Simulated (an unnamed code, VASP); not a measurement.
# How long does HSE06 take for YCu2?

The system is a crystal of composition YCu2. A run at the HSE06 level (3 atoms, 3×3×4 k mesh) finished in 14 min in VASP, with 1 MPI rank on an Intel Xeon 6975P-C (Granite Rapids).

Cell: 3 atoms, space group P6/mmm, edges of 4.241, 4.241 and 3.576 Å, angles of 90°, 90° and 120°, 18.57 Å³ per atom. Single points with forces, stress, bands on a path, DOS, Bader charges, populations and fields on a grid, computed with the unnamed code. Settings: plane waves to 420 eV with PAW; a 12×12×14 k mesh; no spin polarisation. Hardware for each run: 1 thread of an Intel Xeon Platinum 8375C (Ice Lake).

| Method | Gap (eV) | Pressure (GPa) |
| --- | --- | --- |
| LDA | none | −7.6 |
| PBE | none | 0.0 |

Another cell: 3 atoms, space group P6/mmm, edges of 4.261, 4.261 and 3.158 Å, angles of 90°, 90° and 120°, 16.55 Å³ per atom. Single point with forces and stress, computed with VASP 6.6.1. Settings: plane waves to 520 eV with PAW (Cu, Y_sv); a 3×3×4 k mesh; no spin polarisation. HSE06 took 14 min with 1 MPI rank on an Intel Xeon 6975P-C (Granite Rapids). Result: no gap, pressure 10.7 GPa, largest force 0.035 eV/Å.

The time of HSE06 includes a first step with PBE, which took 10 s. A busy host probably lengthened the run of HSE06.

Each step of the HSE06 run was launched with `mpirun -np 1 vasp_std > vasp.out`.

Each time is the wall time of a single run on a shared host, where other jobs can slow it. The unnamed code was a development build of December 2026. The 3×3×4 mesh is coarse, and a denser one would cost more. The results hold for the settings shown, and need not be converged.
